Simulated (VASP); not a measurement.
# How long does r²SCAN take for NdAu?

The system is a crystal of composition NdAu. A run at the r²SCAN level (2 atoms, 12×12×12 k mesh) took 31 min in VASP, with 1 MPI rank on an Intel Xeon Platinum 8259CL (Cascade Lake).

Cell: 2 atoms, space group Pm-3m, edges of 3.659 Å, angles of 90°, 24.49 Å³ per atom. Single points with populations, computed with VASP 6.6.1. Settings: spin-polarised.

| Method | Basis | k mesh | Gap (eV) | Pressure (GPa) | Net moment (μB) | Wall time | Hardware |
| --- | --- | --- | --- | --- | --- | --- | --- |
| PBE | PAW (Au, Nd), 600 eV | 7×7×7 | none | 3.6 | 3.73 | 44 s | 1 MPI rank, Intel Xeon Platinum 8488C (Sapphire Rapids) |
| r²SCAN | PAW (Au, Nd), 900 eV | 12×12×12 | none | 3.6 | 3.96 | 31 min | 1 MPI rank, Intel Xeon Platinum 8259CL (Cascade Lake) |

No cost ratio is given, since the runs differ in hardware and settings.

The starting cell is the same as above. Relaxation of cell and atoms, computed with VASP 6.6.1. Further output: populations. Settings: plane waves to 800 eV with PAW (Au, Nd); a 7×7×7 k mesh; spin-polarised. r²SCAN took 26 min with 1 MPI rank on an AMD EPYC 7R13 (Zen 3). Result: relaxed volume 25.80 Å³/atom, no gap, net moment 3.77 μB.

The time of r²SCAN includes a first relaxation with PBE, which took 4.0 min. A busy host probably lengthened the run of r²SCAN.

The r²SCAN (single point) run was launched with `mpirun -np 1 vasp_std > vasp.out`.

Each time is the wall time of a single run on a shared host, where other jobs can slow it. Some runs may not have reached the lowest state. Results belong to these settings; their convergence is not shown here.
